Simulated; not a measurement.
# C2H5AlClNO: results and run times by method

C2H5AlClNO has 11 atoms, and is taken here as neutral and with spin multiplicity 1. A run at the CCSD(T)/def2-TZVPP level (278 basis functions) needed 4.8 min, on 4 threads of an Arm Neoverse V1. Every run below took under five minutes.

Neighbour distances include: C–Cl 1.88 Å, Al–O 1.80 Å, Al–N 2.01 Å, C–O 1.32 Å. Single points, computed with an electronic-structure code. Each run used 4 threads of an Arm Neoverse V1.

| Method | Basis | Energy (hartree) | Correlation energy (hartree) | HOMO–LUMO gap (eV) | Dipole (D) | Wall time | Notes |
| --- | --- | --- | --- | --- | --- | --- | --- |
| BLYP-D4 | def2-TZVPP (278 functions) | −911.94687 | – | 3.06 | – | 3.1 s |  |
| revPBE-D4 | def2-TZVPP (278 functions) | −911.81401 | – | 3.08 | – | 2.7 s |  |
| B97M-V | def2-TZVPP (278 functions) | −911.78711 | – | 3.61 | – | 14 s |  |
| r²SCAN-D4 | def2-TZVPP (278 functions) | −911.82109 | – | 3.45 | 5.02 | 7.5 s | also forces |
| CAM-B3LYP-D4 | def2-TZVPP (278 functions) | −911.92432 | – | 7.76 | – | 5.5 s |  |
| HSE06-D4 | def2-TZVPP (278 functions) | −911.46509 | – | 4.46 | – | 4.9 s |  |
| PBE0-D4 | def2-TZVPP (278 functions) | −911.48996 | – | 5.24 | – | 4.5 s |  |
| PBE-QIDH | def2-TZVPP (278 functions) | −911.27911 | – | – | – | 9.0 s | 14 frozen orbitals |
| MP2 | def2-QZVPP (518 functions) | −910.67681 | −1.10918 | – | – | 33 s | 14 frozen orbitals |
| RPA@PBE | def2-TZVPP (278 functions) | −911.13136 | −1.67206 | – | – | 8.0 s | 14 frozen orbitals |
| CCSD(T) | def2-TZVPP (278 functions) | −910.65757 | −1.11966 | – | – | 4.8 min | 14 frozen orbitals |

On like hardware and at like settings, PBE-QIDH/def2-TZVPP took about 2.9 times as long as BLYP-D4/def2-TZVPP, RPA@PBE/def2-TZVPP about 2.6 times and CCSD(T)/def2-TZVPP about 92 times. No ratio to BLYP-D4/def2-TZVPP is drawn for r²SCAN-D4/def2-TZVPP or MP2/def2-QZVPP, since the runs differ in settings.

The CCSD(T)/def2-TZVPP run was launched with `dft run in.yaml --threads 4 --pin off --events-out ev --progress --plain --max-ram 10444MiB`.

Times are wall-clock times, each measured once on a host shared with other jobs, which makes it rough. The program was a development build of December 2026, and later builds may differ in speed. Unless noted, its times include a search for a lower state from other starts. Results belong to these settings; their convergence is not shown here.
